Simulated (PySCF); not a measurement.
# What revPBE and B3LYP cost for EuN3H9

EuN3H9 has 13 atoms, and is taken here with a charge of +2 and with spin multiplicity 1. A run at the B3LYP level (118 basis functions) took 7.0 s in PySCF, on 2 threads of an Arm Neoverse V1, building on an earlier run. Every run below took under a minute.

Neighbour distances: Eu–N 2.67 Å, N–H 1.04 Å. Single points with forces, computed with PySCF 2.14.0. Settings: Eu lcecp-0-SVP with ECP53, N def2-SVP, H def2-SVP (118 functions); density fitting; 7 f electrons in the core, outside the multiplicity; started from an earlier run. Hardware for each run: 2 threads of an Arm Neoverse V1.

| Method | Energy (hartree) | HOMO–LUMO gap (eV) | Wall time |
| --- | --- | --- | --- |
| revPBE | −198.49009 | 5.99 | 7.2 s |
| B3LYP | −198.52239 | 7.70 | 7.0 s |
| CAM-B3LYP | −198.38970 | 10.48 | 9.5 s |
| TPSSh | −198.51123 | 7.26 | 12 s |

No ratio to revPBE is drawn for B3LYP, CAM-B3LYP or TPSSh, because of a start from an earlier run.

The B3LYP run was launched with `OMP_NUM_THREADS=2 python run.py`.

Each time is the wall time of a single run on a shared host, where other jobs can slow it. Results belong to these settings; their convergence is not shown here.
